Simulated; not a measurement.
# What HF and r²SCAN cost for C3H4BBrN2

C3H4BBrN2 (SMILES Bc1cc(Br)[nH]n1) has 11 atoms, and is taken here as neutral and with spin multiplicity 1. A run at the r²SCAN-D4/def2-SVP level (136 basis functions) finished in 4.5 s, on 2 threads of an Intel Xeon at 2.5 GHz (Skylake/Cascade Lake). Every run below took under ten seconds.

Neighbour distances include: C–Br 1.88 Å, N–N 1.32 Å, C–N 1.34 to 1.36 Å, C–C 1.37 to 1.42 Å. Single points, computed with an electronic-structure code. Hardware for each run: 2 threads of an Intel Xeon at 2.5 GHz (Skylake/Cascade Lake).

| Method | Basis | Energy (hartree) | HOMO–LUMO gap (eV) | Wall time | Notes |
| --- | --- | --- | --- | --- | --- |
| r²SCAN-D4 | def2-SVP (136 functions) | −2824.54298 | 4.00 | 4.5 s | no search from other starts |
| HF | STO-3G (52 functions) | −2791.02249 | – | 0.93 s |  |

No cost ratio is given, since the runs differ in settings.

The r²SCAN-D4/def2-SVP run was launched with `dft run input.yaml --threads 2 --pin off --max-ram 5220MiB --events-out events.jsonl --progress --plain --runs-dir runs`.

Each time is the wall time of a single run on a host shared with other jobs, which makes it rough. The program was a development build of December 2026, and later builds may differ in speed. Unless noted, its times include a search for a lower state from other starts. Results belong to these settings; their convergence is not shown here.
